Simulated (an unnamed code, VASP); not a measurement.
# The cost of calculations on ZnGeAs2

The system is a crystal of composition ZnGeAs2. A run at the HSE06 level (4 atoms, 6×6×2 k mesh) took 43 min in VASP, with 1 MPI rank on an AMD EPYC (Zen 5).

Cell: 4 atoms, space group P3m1, edges of 4.006, 4.006 and 6.571 Å, angles of 90°, 90° and 120°, 22.83 Å³ per atom. Single points with forces and stress, run with VASP 6.6.1. Settings: no spin polarisation. Each run used 1 MPI rank on an AMD EPYC (Zen 5).

| Method | Basis | k mesh | Gap (eV) | Pressure (GPa) | Largest force (eV/Å) | Wall time |
| --- | --- | --- | --- | --- | --- | --- |
| PBE | PAW (As, Ge_d, Zn), 500 eV | 6×6×4 | none | 2.7 | 0.185 | 41 s |
| r²SCAN | PAW (As, Ge_d, Zn), 550 eV | 6×6×4 | none | 0.1 | 0.015 | 3.1 min |
| HSE06 | PAW (As, Ge_d, Zn), 410 eV | 6×6×2 | none | 0.3 | 0.066 | 43 min |

No ratio to PBE is drawn for r²SCAN or HSE06, since the runs differ in settings. The times of r²SCAN and HSE06 include a first step with PBE, which took 40 s and 17 s.

Starting cell: 4 atoms, space group P3m1, edges of 3.993, 3.993 and 6.538 Å, angles of 90°, 90° and 120°, 22.57 Å³ per atom. Relaxation of cell and atoms, computed with the unnamed code. Further output: fields on a grid. Settings: plane waves to 500 eV with PAW; a 6×6×4 k mesh; no spin polarisation; r²SCAN+rVV10. Result: relaxed volume 22.54 Å³/atom, no gap.

Each step of the HSE06 run was launched with `mpirun -np 1 vasp_std > vasp.out`.

Each time is the wall time of a single run on a shared host, where other jobs can slow it. The 6×6×2 mesh is coarse, and a denser one would cost more. The results hold for the settings shown, and need not be converged.
